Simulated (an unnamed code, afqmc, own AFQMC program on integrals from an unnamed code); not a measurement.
# How long does AFQMC/CISD take for CH3ClY?

CH3ClY has 6 atoms, and is taken here as neutral and with spin multiplicity 2. A run at the AFQMC/CISD/def2-TZVP level (126 basis functions) finished in 6.2 min in afqmc, on one NVIDIA H100 GPU and 2 threads of an AMD EPYC 7R13 (Zen 3), building on an earlier run.

Neighbour distances: Y–Cl 2.43 Å, Y–C 2.29 Å, C–H 1.10 to 1.11 Å. Single points, computed with the unnamed code. Settings: unrestricted; core potential.

| Method | Basis | Energy (hartree) | Correlation energy (hartree) | Hardware | Notes |
| --- | --- | --- | --- | --- | --- |
| PBE | def2-TZVP (126 functions) | −538.26168 | – | 1 thread, AMD EPYC 7R13 (Zen 3) |  |
| r²SCAN | def2-TZVP (126 functions) | −538.46598 | – | 1 thread, AMD EPYC 7R13 (Zen 3) |  |
| B3LYP | def2-TZVP (126 functions) | −538.54108 | – | 1 thread, AMD EPYC 7R13 (Zen 3) |  |
| PBE0 | def2-TZVP (126 functions) | −538.29214 | – | 1 thread, AMD EPYC 7R13 (Zen 3) |  |
| ωB97M-V | def2-TZVP (126 functions) | −538.37598 | – | 1 thread, AMD EPYC 7R13 (Zen 3) |  |
| B2PLYP | def2-TZVP (126 functions) | −538.19091 | – | 1 thread, AMD EPYC 7R13 (Zen 3) | 10 frozen orbitals |
| CCSD(T) | def2-TZVPP (171 functions) | −537.56816 | −0.47238 | 1 × NVIDIA H100 + 1 thread, AMD EPYC 7R13 (Zen 3) | 10 frozen orbitals |
| CCSD(T) | def2-QZVPP (298 functions) | −537.61805 | −0.50535 | 1 × NVIDIA H100 + 1 thread, AMD EPYC 7R13 (Zen 3) | 10 frozen orbitals |

No ratio to PBE/def2-TZVP is drawn for the higher levels, because of different hardware or settings or searches for a lower state.

The geometry is the same as above. Single point, computed with afqmc (an in-house AFQMC program). Settings: def2-TZVP (126 functions); unrestricted; 17 correlated electrons; integrals made beforehand. AFQMC/CISD (phaseless, with the CISD trial state; statistical error 0.31 millihartree; time includes a release of the constraint) took 6.2 min on one NVIDIA H100 GPU and 2 threads of an AMD EPYC 7R13 (Zen 3). Result: energy −537.55382 hartree.

Neighbour distances at the start: Y–Cl 2.44 Å, Y–C 2.36 Å, C–H 1.09 to 1.10 Å. Geometry optimisation, computed with the unnamed code. Settings: def2-SVP (78 functions); unrestricted; core potential; PBE0 on one NVIDIA H100 GPU and 1 thread of an AMD EPYC 7R13 (Zen 3). Result: energy −538.08240 hartree, dipole 3.41 D.

The AFQMC/CISD/def2-TZVP run was launched with `afqmc ham --method phaseless --trial cisd --walkers 1000 --populations 20 --least-time 60 --time-step 0.005 --steps-per-block 50 --equilibration-blocks 40 --max-blocks 4000 --target-error 0.00024 --factor-cut 1e-05 --start spin_pure --seed 8275 --release-times 0.24,0.51,0.99,1.5 --release-step 0.03 --release-every 4 --taylor-order 6`.

Times are wall-clock times, each measured once on a shared host, where other jobs can slow it. Other jobs may have used the GPU too. Results belong to these settings; their convergence is not shown here.
